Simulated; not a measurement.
# Timings for MgAlSiH5O: PBE0, CCSD(T) and more

MgAlSiH5O (SMILES [MgH][O][AlH][SiH3]) has 9 atoms, and is taken here as neutral and with spin multiplicity 1. A run at the CCSD(T)/def2-SVP level (93 basis functions) finished in 4.5 s, on 2 threads of an Arm Neoverse V2. Every run below took under ten seconds.

Neighbour distances include: Al–Si 2.46 Å, Al–O 1.69 Å, Mg–O 1.81 Å, Si–H 1.50 Å. Single points, computed with an electronic-structure code. Hardware for each run: 2 threads of an Arm Neoverse V2.
- PBE0 (def2-TZVPD, 206 functions; also forces): 7.2 s; energy −809.91899 hartree, HOMO–LUMO gap 5.85 eV, dipole 1.46 D
- MP2 (def2-TZVPP, 217 functions; 12 frozen orbitals): 3.6 s; energy −809.01221 hartree, correlation energy −0.65045 hartree
- CCSD(T) (def2-SVP, 93 functions; 12 frozen orbitals): 4.5 s; energy −808.45746 hartree, correlation energy −0.44742 hartree

No ratio to PBE0/def2-TZVPD is drawn for MP2/def2-TZVPP or CCSD(T)/def2-SVP, since the runs differ in settings.

The CCSD(T)/def2-SVP run was launched with `dft run input.yaml --threads 2 --pin off --max-ram 4350MiB --events-out events.jsonl --progress --plain --runs-dir runs`.

Times are wall-clock times, each measured once on a host shared with other jobs, which makes it rough. The times of the program are those of a development build of December 2026. Unless noted, its times include a search for a lower state from other starts. The results hold for the settings shown, and need not be converged.
